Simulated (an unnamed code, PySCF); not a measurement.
# C4H7NO3S at 3 levels of theory: results, times and hardware

C4H7NO3S (SMILES O=S(=O)(O)C1CC=NC1) has 16 atoms, and is taken here as neutral and with spin multiplicity 1. An NMR calculation at the PBE0/pcSseg-1 level (195 basis functions) finished in PySCF, on 1 thread of an Intel Xeon at 2.5 GHz.

Neighbour distances include: S–O 1.43 to 1.62 Å, C–S 1.80 Å, C–N 1.26 to 1.44 Å, C–C 1.51 to 1.54 Å. Single points, computed with the unnamed code. Hardware for each run: 4 threads of an Arm Neoverse V1.
- r²SCAN-D4 (def2-SVP, 165 functions; no search from other starts): 2.9 s; energy −834.46425 hartree
- HF (STO-3G, 56 functions): 0.30 s; energy −821.70790 hartree

No ratio is drawn from the two times, since the runs differ in settings.

Another geometry was used too. Neighbour distances include: S–O 1.42 to 1.62 Å, C–S 1.83 Å, C–N 1.26 to 1.44 Å, C–C 1.51 to 1.54 Å. NMR calculation, computed with PySCF 2.14.0 (with in-house routines). Settings: pcSseg-1 (195 functions); density fitting; PBE0 on 1 thread of an Intel Xeon at 2.5 GHz. Result: mean C shielding 99.1 ppm, mean H shielding 27.12 ppm, HOMO–LUMO gap 7.62 eV.

The r²SCAN-D4/def2-SVP run was launched with `dft run input.yaml --threads 4 --pin off --max-ram 7830MiB --events-out events.jsonl --progress --plain --runs-dir runs`.

Times are wall-clock times, each measured once on a shared host, where other jobs can slow it. The unnamed code was a development build of December 2026, and later builds may differ in speed. Unless noted, its times include a search for a lower state from other starts. The results hold for the settings shown, and need not be converged.
